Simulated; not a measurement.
# Timings for AlAsH: PBE, CCSDT(Q) and more

AlAsH has 3 atoms, and is taken here as neutral and with spin multiplicity 6, which need not be its ground state. A run at the CCSDT(Q)/cc-pVDZ level (50 basis functions) took 6.0 s, on 1 thread of an Intel Xeon 6975P-C (Granite Rapids).

Neighbour distances: Al–As 2.49 Å, Al–H 1.62 Å. Single points, computed with an electronic-structure code.

| Method | Basis | Energy (hartree) | Correlation energy (hartree) | Dipole (D) | Wall time | Hardware | Notes |
| --- | --- | --- | --- | --- | --- | --- | --- |
| PBE | cc-pVDZ (50 functions) | −2478.19656 | – | – | 0.90 s | 1 thread, Intel Xeon 6975P-C (Granite Rapids) | unrestricted |
| revPBE | cc-pVDZ (50 functions) | −2478.44742 | – | – | 0.87 s | 1 thread, Intel Xeon 6975P-C (Granite Rapids) | unrestricted |
| r²SCAN | cc-pVDZ (50 functions) | −2478.63605 | – | 3.00 | 2.2 s | 1 thread, Intel Xeon 6975P-C (Granite Rapids) | unrestricted; also forces |
| HF | cc-pVDZ (50 functions) | −2476.53878 | – | – | 0.63 s | 1 thread, Intel Xeon 6975P-C (Granite Rapids) | unrestricted |
| B3LYP | cc-pVDZ (50 functions) | −2478.72609 | – | – | 1.2 s | 1 thread, Intel Xeon 6975P-C (Granite Rapids) | unrestricted |
| PBE0 | cc-pVDZ (50 functions) | −2478.28813 | – | 3.11 | 1.4 s | 1 thread, Intel Xeon 6975P-C (Granite Rapids) | unrestricted; also forces |
| ωB97M-V | cc-pVDZ (50 functions) | −2478.51743 | – | 3.26 | 5.5 s | 1 thread, Intel Xeon 6975P-C (Granite Rapids) | unrestricted; also forces |
| B2PLYP | cc-pVDZ (50 functions) | −2478.12631 | – | – | 1.2 s | 1 thread, Intel Xeon 6975P-C (Granite Rapids) | 19 frozen orbitals; unrestricted |
| RPA@PBE | cc-pVDZ (50 functions) | −2476.74149 | −0.22848 | – | 1.1 s | 1 thread, Intel Xeon 6975P-C (Granite Rapids) | 19 frozen orbitals; unrestricted |
| CCSD(T) | cc-pVDZ (50 functions) | −2476.66953 | −0.13075 | – | 2.4 s | 1 thread, Intel Xeon 6975P-C (Granite Rapids) | 19 frozen orbitals; unrestricted; also forces |
| CCSD(T) | def2-TZVPP (104 functions) | −2476.73257 | −0.16138 | – | 4.4 s | 1 × NVIDIA H100 + 2 threads, AMD EPYC 7R13 (Zen 3) | 19 frozen orbitals; restricted open-shell |
| CCSDT(Q) | cc-pVDZ (50 functions) | −2476.67067 | −0.13188 | – | 6.0 s | 1 thread, Intel Xeon 6975P-C (Granite Rapids) | 19 frozen orbitals; unrestricted |

No ratio to PBE/cc-pVDZ is drawn for the higher levels, because of different hardware or settings or searches for a lower state. CCSDT(Q)/cc-pVDZ lies 1.14 millihartree below CCSD(T)/cc-pVDZ.

The CCSDT(Q)/cc-pVDZ run was launched with `dft run in.yaml --threads 1 --pin off --events-out ev --progress --plain --max-ram 2393MiB`.

Times are wall-clock times, each measured once on a host shared with other jobs, which makes it rough. Other jobs may have used the GPU too. The program was a development build of December 2026, and later builds may differ in speed. Unless noted, its times include a search for a lower state from other starts. The results hold for the settings shown, and need not be converged.
